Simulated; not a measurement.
How long does r²SCAN take for C2HAlN?

C2HAlN has 5 atoms, and is taken here with a charge of +1 and with spin multiplicity 1. A run at the r²SCAN-D4/def2-SVP level (65 basis functions) finished in 2.6 s, on 1 thread of an Intel Xeon at 2.5 GHz (Skylake/Cascade Lake). Every run below took under ten seconds.

Neighbour distances: Al–C 1.91 Å, C–N 1.19 to 1.24 Å, C–H 1.06 Å. Single points, run with an electronic-structure code. Hardware for each run: 1 thread of an Intel Xeon at 2.5 GHz (Skylake/Cascade Lake).

Method     Basis                    Energy (hartree)  Wall time  Notes
r²SCAN-D4  def2-SVP (65 functions)  −373.25489        2.6 s      no search from other starts
HF         STO-3G (25 functions)    −367.74986        0.61 s

No cost ratio is given, since the runs differ in settings.

The r²SCAN-D4/def2-SVP run was launched with:
    dft run input.yaml --threads 1 --pin off --max-ram 2610MiB --events-out events.jsonl --progress --plain --runs-dir runs

Each time is the wall time of a single run on a host shared with other jobs, which makes it rough. The program was a development build of December 2026, and later builds may differ in speed. Unless noted, its times include a search for a lower state from other starts. The results hold for the settings shown, and need not be converged.
